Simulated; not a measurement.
# The cost of calculations on C8H20MoN2O2

C8H20MoN2O2 has 33 atoms, and is taken here as neutral and with spin multiplicity 1. A run at the MP2/def2-SVP level (299 basis functions) finished in 12 s, on 4 threads of an Intel Xeon Platinum 8488C (Sapphire Rapids), building on an earlier run. Every run below took under a minute.

Neighbour distances include: Mo–O 1.71 Å, Mo–N 1.95 Å, C–N 1.48 Å, C–C 1.54 Å. Single points, computed with an electronic-structure code. Settings: no search from other starts. Hardware for each run: 4 threads of an Intel Xeon Platinum 8488C (Sapphire Rapids).

| Method | Basis | Energy (hartree) | Correlation energy (hartree) | HOMO–LUMO gap (eV) | Wall time | Notes |
| --- | --- | --- | --- | --- | --- | --- |
| PBE-D4 | def2-SVP (299 functions) | −644.13988 | – | 2.91 | 5.0 s | core potential; started from an earlier run |
| r²SCAN-D4 | def2-TZVP (532 functions) | −645.17994 | – | 3.23 | 16 s | core potential; started from an earlier run |
| HF | STO-3G (107 functions) | −4502.19406 | – | 12.78 | 2.0 s |  |
| PBE0-D4 | def2-SVP (299 functions) | −644.12009 | – | 4.96 | 9.5 s | core potential; started from an earlier run |
| MP2 | def2-SVP (299 functions) | −642.71541 | −2.38014 | – | 12 s | 12 frozen orbitals; core potential; started from an earlier run |

No ratio to PBE-D4/def2-SVP is drawn for r²SCAN-D4/def2-TZVP, PBE0-D4/def2-SVP or MP2/def2-SVP, because of different settings or a start from an earlier run.

The MP2/def2-SVP run was launched with `dft run in.yaml --threads 4 --pin off --events-out ev --progress --plain --max-ram 6963MiB`.

Times are wall-clock times, each measured once on a host shared with other jobs, which makes it rough. The program was a development build of December 2026, and later builds may differ in speed. Results belong to these settings; their convergence is not shown here.
